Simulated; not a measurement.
# What PBE and PBE0 cost for Si2H6Te

Si2H6Te has 9 atoms, and is taken here with a charge of −1 and with spin multiplicity 2. A run at the PBE0-D4/def2-TZVPD level (199 basis functions) took 13 s, on 4 threads of an Intel Xeon Platinum 8259CL (Cascade Lake), building on an earlier run. Every run below took under a minute.

Neighbour distances: Si–Te 2.51 Å, Si–H 1.49 Å. Single points, computed with an electronic-structure code. Settings: def2-TZVPD (199 functions); unrestricted; no search from other starts; core potential; started from an earlier run. Hardware for each run: 4 threads of an Intel Xeon Platinum 8259CL (Cascade Lake).

| Method | Energy (hartree) | Wall time |
| --- | --- | --- |
| PBE-D4 | −850.34257 | 8.5 s |
| r²SCAN-D4 | −850.69944 | 20 s |
| PBE0-D4 | −850.41961 | 13 s |

No ratio to PBE-D4 is drawn for r²SCAN-D4 or PBE0-D4, because of a start from an earlier run. The highest filled level lies above zero in at least one run, where the extra charge is then held only by the finite basis.

The PBE0-D4 run was launched with `dft run in.yaml --threads 4 --pin off --events-out ev --progress --plain --max-ram 3916MiB`.

Times are wall-clock times, each measured once on a host shared with other jobs, which makes it rough. The program was a development build of December 2026, and later builds may differ in speed. Results belong to these settings; their convergence is not shown here.
